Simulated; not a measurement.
# C3H5BeF: results and run times by method

C3H5BeF has 10 atoms, and is taken here as neutral and with spin multiplicity 1. A run at the r²SCAN-D4/def2-SVP level (90 basis functions) needed 1.6 s, on 2 threads of an Arm Neoverse V1. Every run below took under ten seconds.

Neighbour distances include: C–F 1.35 Å, C–C 1.39 Å, Be–C 1.86 to 1.88 Å, C–H 1.08 Å. Single points, run with an electronic-structure code. Hardware for each run: 2 threads of an Arm Neoverse V1.

| Method | Basis | Energy (hartree) | Wall time | Notes |
| --- | --- | --- | --- | --- |
| r²SCAN-D4 | def2-SVP (90 functions) | −231.56107 | 1.6 s | no search from other starts |
| HF | STO-3G (30 functions) | −227.53865 | 0.12 s |  |

No ratio is drawn from the two times, since the runs differ in settings.

The r²SCAN-D4/def2-SVP run was launched with `dft run input.yaml --threads 2 --pin off --max-ram 4350MiB --events-out events.jsonl --progress --plain --runs-dir runs`.

Times are wall-clock times, each measured once on a shared host, where other jobs can slow it. The times of the program are those of a development build of December 2026. Unless noted, its times include a search for a lower state from other starts. The results hold for the settings shown, and need not be converged.
